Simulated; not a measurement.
# Timings for CH4BZn: PBE, CCSD(T) and more

CH4BZn has 7 atoms, and is taken here with a charge of −1 and with spin multiplicity 1. A run at the CCSD(T)/def2-TZVPPD level (209 basis functions) finished in 84 s, on 2 threads of an Intel Xeon Platinum 8259CL (Cascade Lake). Every run below took under five minutes.

Neighbour distances include: Zn–B 2.06 Å, B–C 1.46 Å, Zn–H 1.63 Å, C–H 1.09 to 1.10 Å. Single points, computed with an electronic-structure code. Settings: def2-TZVPPD (209 functions). Each run used 2 threads of an Intel Xeon Platinum 8259CL (Cascade Lake).
- PBE-D4: 4.2 s; energy −1844.39579 hartree
- r²SCAN-D4: 6.5 s; energy −1844.69923 hartree
- B3LYP-D4: 5.5 s; energy −1844.83120 hartree
- PBE0-D4: 4.8 s; energy −1844.42033 hartree, HOMO–LUMO gap 3.79 eV
- ωB97M-V: 14 s; energy −1844.61459 hartree
- CCSD(T) (11 frozen orbitals): 84 s; energy −1843.46983 hartree, correlation energy −0.83057 hartree

At the same numerical settings on the same kind of machine, r²SCAN-D4 took about 1.5 times as long as PBE-D4, ωB97M-V about 3.3 times and CCSD(T) about 20 times.

The CCSD(T) run was launched with `dft run in.yaml --threads 2 --pin off --events-out ev --progress --plain --max-ram 4352MiB`.

Times are wall-clock times, each measured once on a shared host, where other jobs can slow it. The program was a development build of December 2026, and later builds may differ in speed. Unless noted, its times include a search for a lower state from other starts. Results belong to these settings; their convergence is not shown here.
